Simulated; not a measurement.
# C2H6N2NiP2S2 at 8 levels of theory: results, times and hardware

C2H6N2NiP2S2 has 15 atoms, and is taken here as neutral and with spin multiplicity 1. A run at the RPA@PBE/def2-SVP level (189 basis functions) needed 8.5 s, on 4 threads of an Intel Xeon Platinum 8259CL (Cascade Lake), building on an earlier run. Every run below took under a minute.

Neighbour distances include: Ni–S 2.27 Å, Ni–P 2.15 Å, C–S 1.69 Å, C–N 1.18 Å. Single points, run with an electronic-structure code. Settings: no search from other starts; started from an earlier run. Each one ran with 4 threads of an Intel Xeon Platinum 8259CL (Cascade Lake).

| Method | Basis | Energy (hartree) | Correlation energy (hartree) | HOMO–LUMO gap (eV) | Dipole (D) | Wall time | Notes |
| --- | --- | --- | --- | --- | --- | --- | --- |
| PBE-D4 | def2-SVP (189 functions) | −3174.88356 | – | 1.65 | – | 5.5 s |  |
| r²SCAN-D4 | def2-TZVP (353 functions) | −3176.71141 | – | 1.87 | 6.86 | 21 s | also forces |
| HF | 6-31G (127 functions) | −3170.83080 | – | 10.14 | – | 5.5 s |  |
| B3LYP-D4 | 6-31G (127 functions) | −3176.35942 | – | 3.56 | – | 6.5 s |  |
| PBE0-D4 | def2-SVP (189 functions) | −3174.97045 | – | 3.76 | – | 9.5 s |  |
| B2PLYP | def2-TZVP (353 functions) | −3176.04543 | – | – | – | 36 s | 29 frozen orbitals |
| MP2 | def2-SVP (189 functions) | −3172.15466 | −1.54572 | – | – | 13 s | 29 frozen orbitals |
| RPA@PBE | def2-SVP (189 functions) | −3172.88373 | −2.46886 | – | – | 8.5 s | 29 frozen orbitals |

No ratio to PBE-D4/def2-SVP is drawn for the higher levels, because of different settings or a start from an earlier run.

The RPA@PBE/def2-SVP run was launched with `dft run in.yaml --threads 4 --pin off --events-out ev --progress --plain --max-ram 8704MiB`.

Times are wall-clock times, each measured once on a shared host, where other jobs can slow it. The program was a development build of December 2026, and later builds may differ in speed. The results hold for the settings shown, and need not be converged.
